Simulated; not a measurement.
# How long does r²SCAN take for SbS?

The system is a crystal of composition SbS. A run at the r²SCAN level (2 atoms, 16×16×16 k mesh) finished in 26 s, on 1 thread of an Intel Xeon Gold 6455B (Sapphire Rapids). Every run below took under a minute.

Cell: 2 atoms, space group Fm-3m, edges of 4.090 Å, angles of 60°, 24.19 Å³ per atom. Single points with forces, stress, bands on a path, DOS, Bader charges and populations, run with an electronic-structure code. Settings: a 16×16×16 k mesh; no spin polarisation. Hardware for each run: 1 thread of an Intel Xeon Gold 6455B (Sapphire Rapids).

| Method | Basis | Gap (eV) | Pressure (GPa) | Wall time | Notes |
| --- | --- | --- | --- | --- | --- |
| PBE | PAW, 420 eV | none | 0.0 | 15 s | also fields on a grid |
| r²SCAN | PAW, 500 eV | none | −1.0 | 26 s |  |

No cost ratio is given, since the runs differ in settings.

Starting cell: 2 atoms, space group Fm-3m, edges of 3.438 Å, angles of 60°, 14.37 Å³ per atom. Relaxation of cell and atoms, computed with an electronic-structure code. Settings: plane waves to 500 eV with PAW; an 8×8×8 k mesh; no spin polarisation. r²SCAN took 23 s on 1 thread of an Arm Neoverse V1. Result: relaxed volume 23.86 Å³/atom, no gap.

The r²SCAN (single point) run was launched with `dft run input.yaml --threads 1 --pin off --max-ram 2560MiB --backend cpu --events-out ev --progress --plain --runs-dir out`.

Times are wall-clock times, each measured once on a shared host, where other jobs can slow it. The times of the program are those of a development build of December 2026. Results belong to these settings; their convergence is not shown here.
